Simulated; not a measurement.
TaN3H6S at 2 levels of theory: results, times and hardware

TaN3H6S has 11 atoms, and is taken here with a charge of −1 and with spin multiplicity 2. A run at the PBE0/def2-TZVPD level (254 basis functions) took 13 s, on 2 threads of an AMD EPYC 9R45 (Zen 5). Every run below took under five minutes.

Neighbour distances: Ta–S 2.18 Å, Ta–N 1.98 Å, N–H 1.02 Å. Single point, run with an electronic-structure code. Settings: def2-TZVPD (254 functions); unrestricted; no search from other starts; core potential. PBE0 took 13 s on 2 threads of an AMD EPYC 9R45 (Zen 5). Result: energy −622.98562 hartree.

Another geometry was used too. Neighbour distances: Ta–S 2.18 Å, Ta–N 1.98 Å, N–H 1.01 Å. Single point, computed with an electronic-structure code. Settings: def2-TZVPP (275 functions); unrestricted; core potential. RPBE-D4 took 73 s on 4 threads of an Arm Neoverse V1. Result: energy −623.38326 hartree.

The PBE0/def2-TZVPD run was launched with:
    dft run input.yaml --threads 2 --pin off --max-ram 5220MiB --events-out events.jsonl --progress --plain --runs-dir runs

Each time is the wall time of a single run on a shared host, where other jobs can slow it. The times of the program are those of a development build of December 2026. Unless noted, its times include a search for a lower state from other starts. The results hold for the settings shown, and need not be converged.
